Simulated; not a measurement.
# The cost of calculations on C8H11F6N3O4S2

C8H11F6N3O4S2 has 34 atoms, and is taken here with a charge of +1 and with spin multiplicity 2. A run at the PBE0-D4/def2-TZVP level (791 basis functions) took 8.5 s, on one NVIDIA H100 GPU and 2 threads of an AMD EPYC 7R13 (Zen 3). Every run below took under a minute.

Neighbour distances include: S–O 1.46 to 1.48 Å, N–S 1.61 to 1.62 Å, C–S 1.86 to 1.89 Å, C–F 1.32 to 1.34 Å. No bond of normal length joins C6H11N2 and C2F6NO4S2, which come within 2.03 Å. Single points, run with an electronic-structure code. Settings: def2-TZVP (791 functions); unrestricted; no search from other starts; density fitting. Hardware for each run: one NVIDIA H100 GPU and 2 threads of an AMD EPYC 7R13 (Zen 3).
- PBE-D4 (started from an earlier run): 7.0 s; energy −2170.60227 hartree
- PBE0-D4: 8.5 s; energy −2170.63157 hartree
- r²SCANh-D4 (started from an earlier run): 11 s; energy −2171.55234 hartree

No ratio to PBE-D4 is drawn for PBE0-D4 or r²SCANh-D4, because of different settings or a start from an earlier run.

The PBE0-D4 run was launched with `dft run in.yaml --threads 2 --pin off --events-out ev --progress --plain --max-ram 31744MiB --backend cuda --devices 0, --max-vram 18GiB`.

Times are wall-clock times, each measured once on a host shared with other jobs, which makes it rough. Other jobs may have used the GPU too. The program was a development build of December 2026, and later builds may differ in speed. Results belong to these settings; their convergence is not shown here.
